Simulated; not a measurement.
# What PBE and CCSD(T) cost for H2S3O

H2S3O has 6 atoms, and is taken here as neutral and with spin multiplicity 1. A run at the CCSD(T)/def2-TZVPP level (185 basis functions) took 51 s, on 2 threads of an Arm Neoverse V2. Every run below took under a minute.

Neighbour distances: S–S 2.04 to 2.17 Å, S–O 1.49 Å, S–H 1.35 Å. Single points, run with an electronic-structure code. Settings: def2-TZVPP (185 functions). Each run used 2 threads of an Arm Neoverse V2.

| Method | Energy (hartree) | Correlation energy (hartree) | HOMO–LUMO gap (eV) | Wall time | Notes |
| --- | --- | --- | --- | --- | --- |
| PBE-D4 | −1270.45117 | – | – | 1.9 s |  |
| r²SCAN-D4 | −1270.90481 | – | – | 4.2 s |  |
| B3LYP-D4 | −1271.07317 | – | – | 2.6 s |  |
| PBE0-D4 | −1270.52244 | – | 3.55 | 2.9 s |  |
| ωB97M-V | −1270.91589 | – | – | 9.0 s |  |
| CCSD(T) | −1269.45316 | −0.86842 | – | 51 s | 16 frozen orbitals |

At the same numerical settings on the same kind of machine, r²SCAN-D4 took about 2.3 times as long as PBE-D4, ωB97M-V about 4.8 times and CCSD(T) about 27 times.

The CCSD(T) run was launched with `dft run in.yaml --threads 2 --pin off --events-out ev --progress --plain --max-ram 4352MiB`.

Times are wall-clock times, each measured once on a shared host, where other jobs can slow it. The times of the program are those of a development build of December 2026. Unless noted, its times include a search for a lower state from other starts. The results hold for the settings shown, and need not be converged.
